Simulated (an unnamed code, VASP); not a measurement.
Al2BiSb: results and run times by method

The system is a crystal of composition Al2BiSb. A run at the G₀W₀@PBE level (4 atoms, 4×4×4 k mesh) took 1.8 min in the unnamed code, on one NVIDIA H100 GPU and 2 threads of an AMD EPYC 7R13 (Zen 3).

Cell: 4 atoms, space group R3m, edges of 7.674 Å, angles of 33.6°, 30.80 Å³ per atom. Single points, computed with the unnamed code. Settings: no spin polarisation.

Method      Basis        k mesh  Gap (eV)  Pressure (GPa)  Largest force (eV/Å)  Wall time  Hardware                                            Notes
PBE         PAW, 420 eV  8×8×8   0.40      1.3             0.025                 18 s       2 threads, Arm Neoverse V1                          also forces, stress and bands on a path
r²SCAN      PAW, 500 eV  6×6×6   0.85      0.0             0.000                 11 s       2 threads, Arm Neoverse V1                          also forces and stress
HSE06       PAW, 420 eV  4×4×4   1.05      −0.2            0.018                 68 s       4 threads, Arm Neoverse V2                          also forces, stress and bands on a path
G₀W₀@HSE06  PAW, 420 eV  4×4×4   1.26      –               –                     1.8 min    1 × NVIDIA H100 + 2 threads, AMD EPYC 7R13 (Zen 3)  675 empty bands; screening to 180 eV; contour deformation
G₀W₀@PBE    PAW, 420 eV  4×4×4   0.90      –               –                     1.8 min    1 × NVIDIA H100 + 2 threads, AMD EPYC 7R13 (Zen 3)  1310 empty bands; screening to 260 eV; contour deformation
G₀W₀@PBE0   PAW, 420 eV  4×4×4   1.43      –               –                     1.8 min    1 × NVIDIA H100 + 2 threads, AMD EPYC 7R13 (Zen 3)  675 empty bands; screening to 180 eV; contour deformation

No ratio to PBE is drawn for the higher levels, since the runs differ in hardware or settings. The 1.26 eV of G₀W₀@HSE06 is a quasiparticle gap; its starting point has 1.05 eV.

The cell is the same as above. Single points with forces and stress, computed with VASP 6.6.1. Settings: a 4×4×4 k mesh; no spin polarisation.

Method  Basis                       Gap (eV)  Pressure (GPa)  Largest force (eV/Å)  Hardware                                          Notes
PBE     PAW (Al, Bi_d, Sb), 500 eV  0.39      1.4             0.012                 1 MPI rank, Intel Xeon
r²SCAN  PAW (Al, Bi_d, Sb), 550 eV  0.84      0.1             0.033                 1 MPI rank, Intel Xeon Platinum 8375C (Ice Lake)  also fields on a grid
HSE06   PAW (Al, Bi_d, Sb), 400 eV  1.02      −0.5            0.015                 1 MPI rank, Intel Xeon

r²SCAN and HSE06 include a first step with PBE.

Starting cell: 4 atoms, space group R3m, edges of 7.742 Å, angles of 33.6°, 31.64 Å³ per atom. Relaxation of cell and atoms, computed with VASP 6.6.1. Settings: plane waves to 550 eV with PAW (Al, Bi_d, Sb); a 6×6×6 k mesh; no spin polarisation; r²SCAN with 1 MPI rank on an AMD EPYC (Zen 5). Result: relaxed volume 30.78 Å³/atom, gap 0.84 eV.

r²SCAN includes a first relaxation with PBE.

Each step of the r²SCAN (VASP, relaxation) run was launched with:
    mpirun -np 1 vasp_std > vasp.out

Times are wall-clock times, each measured once on a host shared with other jobs, which makes it rough. Other jobs may have used the GPU too. The unnamed code was a development build of December 2026, and later builds may differ in speed. Gaps are read on the k mesh, which can miss the band edges. The results hold for the settings shown, and need not be converged.
